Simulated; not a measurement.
# How long does B3LYP take for SnNH4OCl3?

SnNH4OCl3 has 10 atoms, and is taken here as neutral and with spin multiplicity 1. A geometry optimisation at the B3LYP/def2-SVP level (128 basis functions) finished in 29 s, on 4 threads of an Arm Neoverse V2. Every run below took under a minute.

Neighbour distances at the start: Sn–Cl 2.35 to 2.39 Å, Sn–O 1.98 Å, O–H 0.97 Å, N–H 1.01 to 1.03 Å. No bond of normal length joins SnHOCl3 and NH3, which come within 2.57 Å. Geometry optimisation, computed with an electronic-structure code. Settings: def2-SVP (128 functions); core potential. B3LYP took 29 s on 4 threads of an Arm Neoverse V2. Result: energy −1726.99260 hartree, dipole 2.55 D.

Neighbour distances at the start: Sn–Cl 2.31 to 2.32 Å, Sn–O 1.95 Å, O–H 0.95 Å, N–H 1.00 to 1.02 Å. No bond of normal length joins SnHOCl3 and NH3, which come within 2.21 Å. Geometry optimisation, computed with an electronic-structure code. Settings: def2-SVP (128 functions); core potential. HF took 26 s on 2 threads of an Arm Neoverse V1. Result: energy −1723.09799 hartree, dipole 2.63 D.

The B3LYP run was launched with `dft run input.yaml --threads 4 --pin off --max-ram 5120MiB --backend cpu --events-out ev --progress --plain --runs-dir out`.

Times are wall-clock times, each measured once on a shared host, where other jobs can slow it. The program was a development build of December 2026, and later builds may differ in speed. Unless noted, its times include a search for a lower state from other starts. Results belong to these settings; their convergence is not shown here.
